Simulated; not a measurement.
# The cost of calculations on CH3F2NOSi

CH3F2NOSi (SMILES O[SiH]1NC1(F)F) has 9 atoms, and is taken here as neutral and with spin multiplicity 1. A run at the CCSD(T)/def2-TZVPP level (239 basis functions) finished in 2.6 min, on 4 threads of an Arm Neoverse V2. Every run below took under five minutes.

Neighbour distances include: Si–O 1.63 Å, Si–N 1.69 Å, Si–C 1.85 Å, C–F 1.36 Å. Single points, computed with an electronic-structure code. Hardware for each run: 4 threads of an Arm Neoverse V2.

| Method | Basis | Energy (hartree) | Correlation energy (hartree) | HOMO–LUMO gap (eV) | Dipole (D) | Wall time | Notes |
| --- | --- | --- | --- | --- | --- | --- | --- |
| LDA | def2-TZVPP (239 functions) | −655.52898 | – | 5.74 | – | 1.1 s |  |
| revPBE-D4 | def2-TZVPP (239 functions) | −659.10567 | – | 5.79 | – | 1.7 s |  |
| B97M-V | def2-TZVPP (239 functions) | −659.08830 | – | 6.34 | – | 7.0 s |  |
| r²SCAN-D4 | def2-TZVPP (239 functions) | −659.07649 | – | 6.41 | 2.37 | 3.9 s | also forces |
| BHLYP-D4 | def2-TZVPP (239 functions) | −659.10812 | – | 10.25 | – | 2.6 s |  |
| HSE06-D4 | def2-TZVPP (239 functions) | −658.75331 | – | 7.28 | – | 2.7 s |  |
| PBE0-D4 | def2-TZVPP (239 functions) | −658.77588 | – | 8.06 | – | 2.5 s |  |
| PBE-QIDH | def2-TZVPP (239 functions) | −658.63579 | – | – | – | 4.6 s | 10 frozen orbitals |
| MP2 | def2-QZVPP (445 functions) | −658.27383 | −1.31517 | – | – | 16 s | 10 frozen orbitals |
| RPA@PBE | def2-TZVPP (239 functions) | −658.71267 | −1.85937 | – | – | 4.4 s | 10 frozen orbitals |
| CCSD(T) | def2-TZVPP (239 functions) | −658.20612 | −1.27343 | – | – | 2.6 min | 10 frozen orbitals |

With matching settings and hardware, PBE-QIDH/def2-TZVPP took about 4.3 times as long as LDA/def2-TZVPP, RPA@PBE/def2-TZVPP about 4.2 times and CCSD(T)/def2-TZVPP about 150 times. No ratio to LDA/def2-TZVPP is drawn for r²SCAN-D4/def2-TZVPP or MP2/def2-QZVPP, since the runs differ in settings.

The CCSD(T)/def2-TZVPP run was launched with `dft run in.yaml --threads 4 --pin off --events-out ev --progress --plain --max-ram 10444MiB`.

Each time is the wall time of a single run on a host shared with other jobs, which makes it rough. The program was a development build of December 2026, and later builds may differ in speed. Unless noted, its times include a search for a lower state from other starts. Results belong to these settings; their convergence is not shown here.
